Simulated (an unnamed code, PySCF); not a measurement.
# The cost of calculations on LaN3H6

LaN3H6 has 10 atoms, and is taken here as neutral and with spin multiplicity 1. A run at the CCSD(T)/def2-TZVPP level (233 basis functions) took 6.4 min in the unnamed code, on 4 threads of an Arm Neoverse V1, building on an earlier run.

Neighbour distances: La–N 2.32 Å, N–H 1.02 Å. Single points, computed with the unnamed code. Settings: no search from other starts; core potential; started from an earlier run. Hardware for each run: 4 threads of an Arm Neoverse V1.

| Method | Basis | Energy (hartree) | Correlation energy (hartree) | HOMO–LUMO gap (eV) | Dipole (D) | Wall time | Notes |
| --- | --- | --- | --- | --- | --- | --- | --- |
| BLYP-D4 | def2-TZVP (169 functions) | −199.53723 | – | 2.80 | – | 1.6 s |  |
| PBE-D4 | def2-TZVP (169 functions) | −199.42988 | – | 2.92 | – | 1.6 s |  |
| B97M-V | def2-TZVP (169 functions) | −199.57924 | – | 3.23 | – | 8.5 s |  |
| r²SCAN-D4 | def2-TZVP (169 functions) | −199.52839 | – | 3.59 | – | 3.2 s |  |
| HF | def2-TZVP (169 functions) | −198.14031 | – | 9.76 | – | 0.65 s |  |
| HSE06-D4 | def2-TZVP (169 functions) | −199.40160 | – | 4.07 | 1.55 | 2.8 s | also forces |
| PBE0-D4 | def2-TZVP (169 functions) | −199.41190 | – | 4.81 | – | 1.8 s |  |
| ωB97M-V | def2-TZVP (169 functions) | −199.44858 | – | 8.15 | – | 8.0 s |  |
| B2PLYP | def2-TZVP (169 functions) | −199.37595 | – | – | – | 3.4 s | 3 frozen orbitals |
| MP2 | def2-TZVP (169 functions) | −199.01384 | −0.87353 | – | – | 1.2 s | 3 frozen orbitals |
| RPA@PBE | def2-TZVP (169 functions) | −199.44888 | −1.35845 | – | – | 3.2 s | 3 frozen orbitals |
| CCSD(T) | def2-TZVPP (233 functions) | −199.13081 | −0.98025 | – | – | 6.4 min | 3 frozen orbitals |

No ratio to PBE-D4/def2-TZVP is drawn for the higher levels, because of different settings or a start from an earlier run.

Another geometry was used too. Neighbour distances: La–N 2.31 Å, N–H 1.01 Å. Single points, computed with PySCF 2.14.0. Settings: density fitting; core potential. Each one ran with 2 threads of an Arm Neoverse V1.

| Method | Basis | Energy (hartree) | Correlation energy (hartree) | HOMO–LUMO gap (eV) | Notes |
| --- | --- | --- | --- | --- | --- |
| PBE-D4 | def2-TZVPP (233 functions) | −199.43906 | – | 2.92 |  |
| r²SCAN-D4 | def2-TZVPP (233 functions) | −199.53843 | – | 3.59 |  |
| PBE0-D4 | def2-TZVPP (233 functions) | −199.42247 | – | 4.85 |  |
| B2PLYP | def2-TZVPP (233 functions) | −199.40114 | – | – | 3 frozen orbitals |
| MP2 | def2-TZVPP (233 functions) | −199.07088 | −0.91796 | – | 3 frozen orbitals |
| CCSD(T) | def2-SVP (104 functions) | −198.69546 | −0.75840 | – | 3 frozen orbitals |

The CCSD(T)/def2-TZVPP run was launched with `dft run in.yaml --threads 4 --pin off --events-out ev --progress --plain --max-ram 3916MiB`.

Times are wall-clock times, each measured once on a shared host, where other jobs can slow it. The unnamed code was a development build of December 2026, and later builds may differ in speed. The results hold for the settings shown, and need not be converged.
